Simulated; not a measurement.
# What r²SCAN and CCSD(T) cost for C6H2N2

C6H2N2 (SMILES N#CC#CC=CC#N) has 10 atoms, and is taken here as neutral and with spin multiplicity 1. A run at the CCSD(T)/def2-SVP level (122 basis functions) needed 21 s, on 2 threads of an Intel Xeon at 2.7 GHz. Every run below took under a minute.

Neighbour distances: C–N 1.16 to 1.17 Å, C–C 1.22 to 1.43 Å, C–H 1.09 to 1.10 Å. Single points, run with an electronic-structure code. Each run used 2 threads of an Intel Xeon at 2.7 GHz.

| Method | Basis | Energy (hartree) | Correlation energy (hartree) | Wall time | Notes |
| --- | --- | --- | --- | --- | --- |
| MP2 | def2-TZVPP (276 functions) | −338.55975 | −1.27736 | 11 s | 8 frozen orbitals |
| CCSD(T) | def2-SVP (122 functions) | −338.03181 | −1.13359 | 21 s | 8 frozen orbitals |

No ratio is drawn from the two times, since the runs differ in settings.

Another geometry was used too. Neighbour distances: C–N 1.15 Å, C–C 1.21 to 1.41 Å, C–H 1.08 Å. Single point, computed with an electronic-structure code. Settings: def2-SVP (122 functions); no search from other starts. r²SCAN-D4 took 2.0 s on 2 threads of an Intel Xeon at 2.7 GHz. Result: energy −338.76582 hartree.

The CCSD(T)/def2-SVP run was launched with `dft run input.yaml --threads 2 --pin off --max-ram 4350MiB --events-out events.jsonl --progress --plain --runs-dir runs`.

Each time is the wall time of a single run on a host shared with other jobs, which makes it rough. The program was a development build of December 2026, and later builds may differ in speed. Unless noted, its times include a search for a lower state from other starts. The results hold for the settings shown, and need not be converged.
